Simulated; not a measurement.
# How long does HSE06 take for NaAl32O48?

The system is a supercell of composition NaAl32O48. A run at the HSE06 level (81 atoms, 1×1×1 k mesh) finished in 2.5 min, on 8 threads of an Arm Neoverse V1, building on an earlier run. Every run below took under five minutes.

Cell: 81 atoms, edges of 10.361 Å, angles of 55.3°, 8.65 Å³ per atom. Single points with forces, run with an electronic-structure code. Settings: spin-polarised; total moment held. Each one ran with 8 threads of an Arm Neoverse V1.
- PBE (plane waves to 420 eV with PAW (an earlier set); 2×2×2 shifted mesh; started from an earlier run; also populations, field gradients and analysis of states): 90 s; no gap, largest force 0.077 eV/Å, net moment 1.00 μB
- r²SCAN (plane waves to 500 eV with PAW (an earlier set); 1×1×1 mesh): 23 s; gap 0.06 eV, largest force 0.101 eV/Å, net moment 1.00 μB
- HSE06 (plane waves to 420 eV with PAW (an earlier set); 1×1×1 mesh; started from an earlier run; also populations, field gradients and analysis of states): 2.5 min; gap 0.35 eV, largest force 0.127 eV/Å, net moment 1.00 μB

No ratio to PBE is drawn for r²SCAN or HSE06, since the runs differ in settings. At one k point in this cell, the results of HSE06 may be off.

The HSE06 run was launched with `dft run input.yaml --threads 8 --pin off --max-ram 19783MiB --backend cpu --events-out ev --progress --plain --runs-dir out`.

Each time is the wall time of a single run on a host shared with other jobs, which makes it rough. The times of the program are those of a development build of December 2026. With spin, its times can include a search for a lower state. Gaps lie between the cell's highest filled and lowest empty level on the k mesh. The 1×1×1 mesh is coarse, and a denser one would cost more. Results belong to these settings; their convergence is not shown here.
